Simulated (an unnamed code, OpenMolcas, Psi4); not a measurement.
How long does CCSDT(Q) take for AlH3?

AlH3 has 4 atoms, and is taken here with a charge of −1 and with spin multiplicity 2. A run at the CCSDT(Q)/aug-cc-pVTZ level (119 basis functions) finished in 23 s in the unnamed code, on one NVIDIA H100 GPU and 2 threads of an AMD EPYC 7R13 (Zen 3).

Neighbour distances: Al–H 1.64 Å. Single points, run with the unnamed code.

Method          Basis                        Energy (hartree)  Correlation energy (hartree)  Wall time  Hardware                                            Notes
PBE             aug-cc-pVTZ (119 functions)  −244.06999        –                             7.5 s      1 × NVIDIA H100 + 2 threads, AMD EPYC 7R13 (Zen 3)  unrestricted
r²SCAN          aug-cc-pVTZ (119 functions)  −244.18884        –                             6.0 s      1 × NVIDIA H100 + 2 threads, AMD EPYC 7R13 (Zen 3)  unrestricted
HF              aug-cc-pVTZ (119 functions)  −243.64145        –                             0.91 s     1 thread, AMD EPYC 7R13 (Zen 3)                     unrestricted
B3LYP           aug-cc-pVTZ (119 functions)  −244.24836        –                             8.5 s      1 × NVIDIA H100 + 2 threads, AMD EPYC 7R13 (Zen 3)  unrestricted
PBE0            aug-cc-pVTZ (119 functions)  −244.09742        –                             7.5 s      1 × NVIDIA H100 + 2 threads, AMD EPYC 7R13 (Zen 3)  unrestricted
ωB97M-V         aug-cc-pVTZ (119 functions)  −244.18033        –                             12 s       1 × NVIDIA H100 + 2 threads, AMD EPYC 7R13 (Zen 3)  unrestricted
B2PLYP          aug-cc-pVTZ (119 functions)  −244.09236        –                             7.0 s      1 × NVIDIA H100 + 2 threads, AMD EPYC 7R13 (Zen 3)  5 frozen orbitals; unrestricted
MP2             aug-cc-pVDZ (54 functions)   −244.11426        −0.09162                      0.45 s     1 thread, Arm Neoverse V1                           5 frozen orbitals; restricted open-shell; scalar-relativistic
RPA@PBE         aug-cc-pVTZ (119 functions)  −243.88143        −0.25569                      12 s       1 × NVIDIA H100 + 2 threads, AMD EPYC 7R13 (Zen 3)  5 frozen orbitals; unrestricted
SC-NEVPT2(3,4)  STO-3G (12 functions)        −240.49084        –                             0.18 s     1 thread, Arm Neoverse V1                           frozen core; restricted open-shell; also forces
CCSD(T)         aug-cc-pVTZ (119 functions)  −243.77678        −0.13532                      15 s       1 × NVIDIA H100 + 2 threads, AMD EPYC 7R13 (Zen 3)  5 frozen orbitals; unrestricted
CCSDT           def2-mTZVP (31 functions)    −243.69945        −0.07746                      1.5 s      1 thread, Arm Neoverse V1                           5 frozen orbitals; restricted open-shell
CCSDT(Q)        aug-cc-pVTZ (119 functions)  −243.77768        −0.13622                      23 s       1 × NVIDIA H100 + 2 threads, AMD EPYC 7R13 (Zen 3)  5 frozen orbitals; unrestricted
CCSDTQ          6-31G (19 functions)         −243.64429        −0.06353                      82 s       1 thread, Arm Neoverse V1                           5 frozen orbitals; unrestricted; also forces

No ratio to PBE/aug-cc-pVTZ is drawn for the higher levels, because of different hardware or settings or searches for a lower state. The highest filled level lies above zero in at least one run, where the extra charge is then held only by the finite basis. CCSDT(Q)/aug-cc-pVTZ lies 0.90 millihartree below CCSD(T)/aug-cc-pVTZ. A busy host probably lengthened the run of CCSD(T)/aug-cc-pVTZ.

Another geometry was used too. Neighbour distances: Al–H 1.59 Å. Single points, computed with Psi4 1.11. Settings: def2-TZVPPD (99 functions); unrestricted. Each one ran with 1 thread of an Intel Xeon Platinum 8259CL (Cascade Lake).

Method   Energy (hartree)  Correlation energy (hartree)  Notes
PBE      −244.05801        –                             also forces
r²SCAN   −244.17746        –                             also forces
HF       −243.62140        –                             also forces
HSE06    −244.09956        –
B2PLYP   −244.07747        –                             5 frozen orbitals; density fitting for correlation
MP2      −243.73070        −0.10930                      5 frozen orbitals
MP3      −243.75156        −0.13016                      5 frozen orbitals
CCSD(T)  −243.76011        −0.13871                      5 frozen orbitals

The highest filled level lies above zero in at least one run, where the extra charge is then held only by the finite basis. MP2 gives 79 % of the correlation energy of CCSD(T).

The geometry is the same as just above. Single points, computed with the unnamed code. Settings: unrestricted.

Method   Basis                       Energy (hartree)  Wall time  Hardware                   Notes
PBE      def2-TZVPPD (99 functions)  −244.05801        5.7 s      1 thread, Arm Neoverse V1
full CI  3-21G (19 functions)        −242.32739        1.4 s      1 thread, Arm Neoverse V2  5 frozen orbitals

No cost ratio is given, since the runs differ in hardware and settings. The highest filled level lies above zero in at least one run, where the extra charge is then held only by the finite basis.

The geometry is the same as just above. Single points, run with OpenMolcas 26.06. Settings: def2-TZVPPD (99 functions); unrestricted. Each run used 1 thread of an Intel Xeon 6975P-C (Granite Rapids).

Method  Energy (hartree)
PBE     −244.05801
r²SCAN  −244.17749
HF      −243.62140
PBE0    −244.08447

The highest filled level lies above zero in at least one run, where the extra charge is then held only by the finite basis.

The CCSDT(Q)/aug-cc-pVTZ run was launched with:
    dft run in.yaml --threads 2 --pin off --events-out ev --progress --plain --max-ram 24576MiB --backend cuda --devices 0, --max-vram 18GiB

Each time is the wall time of a single run on a host shared with other jobs, which makes it rough. Other jobs may have used the GPU too. The unnamed code was a development build of December 2026, and later builds may differ in speed. Unless noted, its times include a search for a lower state from other starts. Results belong to these settings; their convergence is not shown here.
